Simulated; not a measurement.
# How long does CCSD(T) take for C3H9ClOSi?

C3H9ClOSi (SMILES CC(C)O[SiH2]Cl) has 15 atoms, and is taken here as neutral and with spin multiplicity 1. A run at the CCSD(T)/def2-TZVPP level (334 basis functions) finished in 14 s, on one NVIDIA H100 GPU and 2 threads of an AMD EPYC 7R13 (Zen 3). Every run below took under a minute.

Neighbour distances include: Si–Cl 2.06 Å, Si–O 1.62 Å, C–O 1.43 Å, C–C 1.51 Å. Single points, run with an electronic-structure code. Each run used one NVIDIA H100 GPU and 2 threads of an AMD EPYC 7R13 (Zen 3).

| Method | Basis | Energy (hartree) | Correlation energy (hartree) | HOMO–LUMO gap (eV) | Dipole (D) | Wall time | Notes |
| --- | --- | --- | --- | --- | --- | --- | --- |
| PBE-D4 | def2-TZVPP (334 functions) | −944.26747 | – | 6.71 | 1.73 | 3.7 s | also forces |
| r²SCAN-D4 | def2-TZVPP (334 functions) | −944.68581 | – | 7.45 | 1.79 | 3.8 s | also forces |
| B3LYP-D4 | def2-TZVPP (334 functions) | −944.91499 | – | 8.63 | 1.76 | 4.5 s | also forces |
| PBE0-D4 | def2-TZVPP (334 functions) | −944.35793 | – | 9.07 | – | 3.3 s |  |
| ωB97X-V | def2-TZVPP (334 functions) | −944.68207 | – | 13.52 | – | 5.5 s |  |
| B2PLYP | def2-TZVPP (334 functions) | −944.43704 | – | – | – | 4.0 s | 14 frozen orbitals |
| MP2 | def2-QZVPP (638 functions) | −943.53150 | −1.15424 | – | – | 4.2 s | 14 frozen orbitals |
| CCSD(T) | def2-TZVPP (334 functions) | −943.52708 | −1.18130 | – | – | 14 s | 14 frozen orbitals |

No ratio to PBE-D4/def2-TZVPP is drawn for the higher levels, because of different settings or a GPU on a shared host.

The CCSD(T)/def2-TZVPP run was launched with `dft run in.yaml --threads 2 --pin off --events-out ev --progress --plain --max-ram 22528MiB --backend cuda --devices 0, --max-vram 18GiB`.

Each time is the wall time of a single run on a host shared with other jobs, which makes it rough. Other jobs may have used the GPU too. The program was a development build of December 2026, and later builds may differ in speed. Unless noted, its times include a search for a lower state from other starts. Results belong to these settings; their convergence is not shown here.
